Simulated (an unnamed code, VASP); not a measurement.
# K3YSb2: PBEsol and r²SCAN

The system is a crystal of composition K3YSb2. A relaxation of cell and atoms at the r²SCAN+rVV10 level (6 atoms, 6×6×4 k mesh) took 66 s in the unnamed code, on 2 threads of an AMD EPYC 7R13 (Zen 3).

Starting cell: 6 atoms, space group P-3m1, edges of 5.300, 5.300 and 7.961 Å, angles of 90°, 90° and 120°, 32.28 Å³ per atom. Relaxation of cell and atoms, computed with the unnamed code. Settings: plane waves to 500 eV with PAW; a 6×6×4 k mesh; no spin polarisation. r²SCAN+rVV10 took 66 s on 2 threads of an AMD EPYC 7R13 (Zen 3). Result: relaxed volume 32.60 Å³/atom, gap 0.75 eV.

Another cell: 12 atoms, space group P2_1/m, edges of 11.487, 4.764 and 8.769 Å, angles of 90°, 96.8° and 114.5°, 36.07 Å³ per atom. Single point with forces and stress, computed with VASP 6.6.1. Settings: plane waves to 500 eV with PAW (K_sv, Sb, Y_sv); a 4×4×2 k mesh; no spin polarisation; PBEsol with 1 MPI rank on an AMD EPYC (Zen 5). Result: gap 0.91 eV, pressure 0.1 GPa, largest force 0.011 eV/Å.

The r²SCAN+rVV10 run was launched with `dft run input.yaml --threads 2 --pin off --max-ram 20275MiB --backend cpu --events-out ev --progress --plain --runs-dir out`.

Each time is the wall time of a single run on a host shared with other jobs, which makes it rough. The unnamed code was a development build of December 2026, and later builds may differ in speed. Gaps are read on the k mesh, which can miss the band edges. Results belong to these settings; their convergence is not shown here.
